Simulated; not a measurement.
What HF and r²SCAN cost for C3H4BF

C3H4BF (SMILES BC(F)C#C) has 9 atoms, and is taken here as neutral and with spin multiplicity 1. A run at the r²SCAN-D4/def2-SVP level (90 basis functions) took 1.3 s, on 2 threads of an Intel Xeon Platinum 8259CL (Cascade Lake).

Neighbour distances include: C–F 1.40 Å, C–C 1.20 to 1.46 Å, B–C 1.58 Å, C–H 1.05 to 1.10 Å. Single points, computed with an electronic-structure code. Each run used 2 threads of an Intel Xeon Platinum 8259CL (Cascade Lake).

Method     Basis                    Energy (hartree)  HOMO–LUMO gap (eV)  Wall time  Notes
r²SCAN-D4  def2-SVP (90 functions)  −240.97735        4.44                1.3 s      no search from other starts
HF         STO-3G (29 functions)    −236.82699        –                   0.18 s

No cost ratio is given, since the runs differ in settings.

The r²SCAN-D4/def2-SVP run was launched with:
    dft run input.yaml --threads 2 --pin off --max-ram 5220MiB --events-out events.jsonl --progress --plain --runs-dir runs

Each time is the wall time of a single run on a host shared with other jobs, which makes it rough. The program was a development build of December 2026, and later builds may differ in speed. Unless noted, its times include a search for a lower state from other starts. Results belong to these settings; their convergence is not shown here.
